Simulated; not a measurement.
B2Si2H5I: results and run times by method

B2Si2H5I (SMILES IB1[SiH2]B[SiH2]1) has 10 atoms, and is taken here as neutral and with spin multiplicity 1. A geometry optimisation at the B3LYP-D4/def2-SVP level (115 basis functions) needed 1.8 min, on 1 thread of an Arm Neoverse V1.

Neighbour distances at the start: B–I 2.11 Å, B–Si 2.00 to 2.03 Å, Si–H 1.51 to 1.54 Å, B–H 1.21 Å. Geometry optimisations, run with an electronic-structure code. Settings: def2-SVP (115 functions); core potential.

Method    Energy (hartree)  Dipole (D)  Wall time  Hardware
LDA       −925.78532        1.70        1.7 min    1 thread, Arm Neoverse V2
PBE-D4    −928.71773        0.03        93 s       1 thread, Arm Neoverse V1
B3LYP-D4  −929.26375        0.35        1.8 min    1 thread, Arm Neoverse V1

No ratio to PBE-D4 is drawn for B3LYP-D4, because of possibly different numbers of steps.

The B3LYP-D4 run was launched with:
    dft run input.yaml --threads 1 --pin off --max-ram 2560MiB --backend cpu --events-out ev --progress --plain --runs-dir out

Times are wall-clock times, each measured once on a host shared with other jobs, which makes it rough. The program was a development build of December 2026, and later builds may differ in speed. Unless noted, its times include a search for a lower state from other starts. Results belong to these settings; their convergence is not shown here.
